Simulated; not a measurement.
# What PBE and r²SCAN cost for TiFe2

The system is a crystal of composition TiFe2. A relaxation of cell and atoms at the r²SCAN level (6 atoms, 10×10×10 k mesh) took 5.4 min, on 1 thread of an Arm Neoverse V2.

Starting cell: 6 atoms, space group Fd-3m, edges of 4.791 Å, angles of 60°, 12.96 Å³ per atom. Relaxations of cell and atoms, computed with an electronic-structure code. Further output: populations. Settings: a 10×10×10 k mesh; spin-polarised.
- PBE (plane waves to 420 eV with PAW): 2.5 min on 1 thread of an Arm Neoverse V1; relaxed volume 12.83 Å³/atom, no gap, net moment 5.55 μB
- r²SCAN (plane waves to 500 eV with PAW): 5.4 min on 1 thread of an Arm Neoverse V2; relaxed volume 13.25 Å³/atom, no gap, net moment 6.76 μB

No ratio is drawn from the two times, since the runs differ in hardware and settings.

The r²SCAN run was launched with `dft run input.yaml --threads 1 --pin off --max-ram 3072MiB --backend cpu --events-out ev --progress --plain --runs-dir out`.

Each time is the wall time of a single run on a shared host, where other jobs can slow it. The program was a development build of December 2026, and later builds may differ in speed. With spin, its times can include a search for a lower state. Some runs may not have reached the lowest state. Results belong to these settings; their convergence is not shown here.
